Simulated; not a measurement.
# The cost of calculations on C3H2F2O

C3H2F2O (SMILES O=C=CC(F)F) has 8 atoms, and is taken here as neutral and with spin multiplicity 1. A run at the CCSD(T)/def2-SVP level (94 basis functions) took 8.1 s, on 2 threads of an Arm Neoverse V1. Every run below took under ten seconds.

Neighbour distances: C–F 1.35 Å, C–O 1.16 Å, C–C 1.32 to 1.49 Å, C–H 1.09 to 1.10 Å. Single points, run with an electronic-structure code. Hardware for each run: 2 threads of an Arm Neoverse V1.

| Method | Basis | Energy (hartree) | Correlation energy (hartree) | Wall time | Notes |
| --- | --- | --- | --- | --- | --- |
| MP2 | def2-TZVPP (214 functions) | −389.82422 | −1.18438 | 3.9 s | 6 frozen orbitals |
| CCSD(T) | def2-SVP (94 functions) | −389.14205 | −0.97759 | 8.1 s | 6 frozen orbitals |

No cost ratio is given, since the runs differ in settings.

Another geometry was used too. Neighbour distances: C–F 1.36 Å, C–O 1.16 Å, C–C 1.30 to 1.49 Å, C–H 1.08 to 1.10 Å. Single point, run with an electronic-structure code. Settings: def2-SVP (94 functions); no search from other starts. r²SCAN-D4 took 2.0 s on 2 threads of an Arm Neoverse V1. Result: energy −389.90835 hartree.

The CCSD(T)/def2-SVP run was launched with `dft run input.yaml --threads 2 --pin off --max-ram 4350MiB --events-out events.jsonl --progress --plain --runs-dir runs`.

Times are wall-clock times, each measured once on a host shared with other jobs, which makes it rough. The program was a development build of December 2026, and later builds may differ in speed. Unless noted, its times include a search for a lower state from other starts. Results belong to these settings; their convergence is not shown here.
